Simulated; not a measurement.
# What MP2 and CCSD(T) cost for WN2H4O2

WN2H4O2 has 9 atoms, and is taken here as neutral and with spin multiplicity 1. A run at the CCSD(T)/def2-SVP level (108 basis functions) finished in 23 s, on 2 threads of an Arm Neoverse V1. Every run below took under a minute.

Neighbour distances include: W–O 1.88 to 1.91 Å, W–N 1.73 to 2.00 Å, N–O 1.41 Å, W–H 1.69 Å. Single points, run with an electronic-structure code. Settings: core potential. Each run used 2 threads of an Arm Neoverse V1.
- MP2 (def2-TZVPP, 236 functions; 4 frozen orbitals): 6.9 s; energy −328.87196 hartree, correlation energy −1.42330 hartree
- CCSD(T) (def2-SVP, 108 functions; 4 frozen orbitals): 23 s; energy −328.21295 hartree, correlation energy −1.12931 hartree

No ratio is drawn from the two times, since the runs differ in settings.

The CCSD(T)/def2-SVP run was launched with `dft run input.yaml --threads 2 --pin off --max-ram 5220MiB --events-out events.jsonl --progress --plain --runs-dir runs`.

Each time is the wall time of a single run on a host shared with other jobs, which makes it rough. The times of the program are those of a development build of December 2026. Unless noted, its times include a search for a lower state from other starts. The results hold for the settings shown, and need not be converged.
